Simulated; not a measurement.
What PBE and r²SCAN cost for Cr4S4Br4

The system is a slab of composition Cr4S4Br4. A relaxation of the atoms and part of the cell at the r²SCAN-D3(BJ) level (12 atoms, 10×8×1 k mesh) needed 6.3 min, on 8 threads of an Intel Xeon 6975P-C (Granite Rapids).

Starting cell: 12 atoms, edges of 3.506, 4.684 and 47.177 Å, angles of 90°. Relaxations of the atoms and part of the cell, computed with an electronic-structure code. Further output: populations. Settings: a 10×8×1 k mesh; spin-polarised. Each one ran with 8 threads of an Intel Xeon 6975P-C (Granite Rapids).

Method         Basis                         Gap (eV)  Net moment (μB)  Wall time
LDA            PAW (an earlier set), 420 eV  0.20      12.00            3.6 min
PBE            PAW (an earlier set), 420 eV  0.48      12.00            4.5 min
r²SCAN-D3(BJ)  PAW (an earlier set), 500 eV  0.98      12.00            6.3 min

No ratio to PBE is drawn for r²SCAN-D3(BJ), since the runs differ in settings.

The r²SCAN-D3(BJ) run was launched with:
    dft run input.yaml --threads 8 --pin off --max-ram 30720MiB --backend cpu --events-out ev --progress --plain --runs-dir out

Each time is the wall time of a single run on a shared host, where other jobs can slow it. The program was a development build of December 2026, and later builds may differ in speed. With spin, its times can include a search for a lower state. Gaps lie between the cell's highest filled and lowest empty level on the k mesh. Some runs may not have reached the lowest state. The results hold for the settings shown, and need not be converged.
